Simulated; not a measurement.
Timings for Mg24BiF47: PBEsol and HSE06

The system is a supercell of composition Mg24BiF47. A run at the HSE06 level (72 atoms, 1×1×1 shifted k mesh) needed 14 s, on one NVIDIA GB200 GPU and 8 threads of an Arm Neoverse V2. Every run below took under a minute.

Cell: 72 atoms, edges of 9.277, 9.277 and 9.187 Å, angles of 90°, 10.98 Å³ per atom. Single point with forces, populations and analysis of states, computed with an electronic-structure code. Settings: plane waves to 420 eV with PAW; a 1×1×1 shifted k mesh; no spin polarisation; symmetry off. HSE06 took 14 s on one NVIDIA GB200 GPU and 8 threads of an Arm Neoverse V2. Result: gap 1.75 eV, largest force 0.169 eV/Å.

Starting cell: 72 atoms, edges of 9.277, 9.277 and 9.187 Å, angles of 90°, 10.98 Å³ per atom. Its atoms' positions may differ from those above. Relaxation of the atoms, computed with an electronic-structure code. Further output: populations. Settings: plane waves to 420 eV with PAW; a 1×1×1 shifted k mesh; no spin polarisation; symmetry off. PBEsol took 15 s on one NVIDIA GB200 GPU and 8 threads of an Arm Neoverse V2. Result: gap 0.70 eV.

The HSE06 run was launched with:
    dft run in.yaml --threads 8 --pin off --max-ram 118750MiB --runs-dir r --events-out ev --progress --plain --backend cuda --devices 0, --max-vram 170GiB

Each time is the wall time of a single run on a host shared with other jobs, which makes it rough. Other jobs may have used the GPU too. The program was a development build of December 2026, and later builds may differ in speed. Gaps lie between the cell's highest filled and lowest empty level on the k mesh. Results belong to these settings; their convergence is not shown here.
